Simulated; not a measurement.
# Timings for Ge3Se4: PBE, RPA@PBE and more

Ge3Se4 has 7 atoms, and is taken here as neutral and with spin multiplicity 1. A run at the RPA@PBE/def2-SVP level (224 basis functions) needed 16 s, on 4 threads of an Intel Xeon Platinum 8175M (Skylake), building on an earlier run. Every run below took under a minute.

Neighbour distances: Se–Se 2.39 Å, Ge–Se 2.39 to 2.63 Å. Single points, computed with an electronic-structure code. Settings: no search from other starts; started from an earlier run. Hardware for each run: 4 threads of an Intel Xeon Platinum 8175M (Skylake).
- PBE-D4 (def2-SVP, 224 functions): 6.5 s; energy −15833.15375 hartree, HOMO–LUMO gap 2.20 eV
- r²SCAN-D4 (def2-TZVP, 336 functions): 25 s; energy −15837.38143 hartree, HOMO–LUMO gap 2.36 eV
- PBE0-D4 (def2-SVP, 224 functions): 19 s; energy −15833.58591 hartree, HOMO–LUMO gap 3.69 eV
- MP2 (def2-SVP, 224 functions; 63 frozen orbitals): 23 s; energy −15825.23143 hartree, correlation energy −1.57227 hartree
- RPA@PBE (def2-SVP, 224 functions; 63 frozen orbitals): 16 s; energy −15825.76008 hartree, correlation energy −2.22987 hartree

No ratio to PBE-D4/def2-SVP is drawn for the higher levels, because of different settings or a start from an earlier run.

The RPA@PBE/def2-SVP run was launched with `dft run in.yaml --threads 4 --pin off --events-out ev --progress --plain --max-ram 4787MiB`.

Times are wall-clock times, each measured once on a shared host, where other jobs can slow it. The program was a development build of December 2026, and later builds may differ in speed. The results hold for the settings shown, and need not be converged.
